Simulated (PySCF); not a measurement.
# What BP86 and PBE0 cost for C6H8FNS

C6H8FNS (SMILES N#CC1CSCCC1F) has 17 atoms, and is taken here as neutral and with spin multiplicity 1. An NMR calculation at the PBE0/pcSseg-1 level (200 basis functions) took 26 s in PySCF, on 1 thread of an AMD EPYC 9R14 (Zen 4).

Neighbour distances include: C–S 1.82 Å, C–F 1.38 Å, C–N 1.14 Å, C–C 1.45 to 1.54 Å. NMR calculations, run with PySCF 2.14.0 (with in-house routines). Settings: pcSseg-1 (200 functions); density fitting. Hardware for each run: 1 thread of an AMD EPYC 9R14 (Zen 4).
- BP86 (continuum solvent, benzene): 23 s; mean C shielding 123.3 ppm, mean H shielding 28.49 ppm, HOMO–LUMO gap 4.97 eV
- PBE0 (also field gradients): 26 s; mean C shielding 129.8 ppm, mean H shielding 28.72 ppm, HOMO–LUMO gap 7.28 eV

No ratio is drawn from the two times, since the runs differ in settings.

Times are wall-clock times, each measured once on a shared host, where other jobs can slow it. Results belong to these settings; their convergence is not shown here.
